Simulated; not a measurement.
# The cost of calculations on CoSiH2

CoSiH2 has 4 atoms, and is taken here as neutral and with spin multiplicity 2. A run at the CCSDT(Q)/def2-SVP level (59 basis functions) took 12 min, on 1 thread of an Arm Neoverse V2.

Neighbour distances: Co–Si 2.20 Å, Si–H 1.50 to 1.57 Å. The geometry need not be a minimum. Single points, computed with an electronic-structure code. Each one ran with 1 thread of an Arm Neoverse V2.

| Method | Basis | Energy (hartree) | Correlation energy (hartree) | Wall time | Notes |
| --- | --- | --- | --- | --- | --- |
| PBE | def2-SVP (59 functions) | −1672.71106 | – | 25 s | unrestricted |
| r²SCAN | def2-SVP (59 functions) | −1673.05899 | – | 52 s | unrestricted |
| HF | def2-SVP (59 functions) | −1671.13783 | – | 15 s | unrestricted |
| B3LYP | def2-SVP (59 functions) | −1673.15817 | – | 24 s | unrestricted |
| PBE0 | def2-SVP (59 functions) | −1672.74029 | – | 37 s | unrestricted |
| ωB97M-V | def2-SVP (59 functions) | −1672.98470 | – | 80 s | unrestricted |
| B2PLYP | def2-SVP (59 functions) | −1672.64556 | – | 44 s | 14 frozen orbitals; unrestricted |
| RPA@PBE | def2-SVP (59 functions) | −1671.57982 | −0.58978 | 28 s | 14 frozen orbitals; unrestricted |
| FIC-NEVPT4(SD)(3,3) | STO-3G (29 functions) | −1653.08423 | – | 8.0 s | frozen core; restricted open-shell |
| CCSD(T) | def2-SVP (59 functions) | −1671.43350 | −0.33642 | 1.7 min | 14 frozen orbitals; unrestricted |
| CCSDT(Q) | def2-SVP (59 functions) | −1671.44102 | −0.34392 | 12 min | 14 frozen orbitals; unrestricted |

No ratio to PBE/def2-SVP is drawn for the higher levels, because of different settings or searches for a lower state. Some correlated runs don't start from the lowest Hartree–Fock determinant. ⟨S²⟩ of the unrestricted determinant reaches 2.70, against 0.75 for a pure spin state. CCSDT(Q)/def2-SVP lies 7.52 millihartree below CCSD(T)/def2-SVP. The T1 diagnostic reaches 0.086, so coupled cluster is less dependable here than usual.

The CCSDT(Q)/def2-SVP run was launched with `dft run in.yaml --threads 1 --pin off --events-out ev --progress --plain --max-ram 2393MiB`.

Each time is the wall time of a single run on a host shared with other jobs, which makes it rough. The program was a development build of December 2026, and later builds may differ in speed. Unless noted, its times include a search for a lower state from other starts. The results hold for the settings shown, and need not be converged.
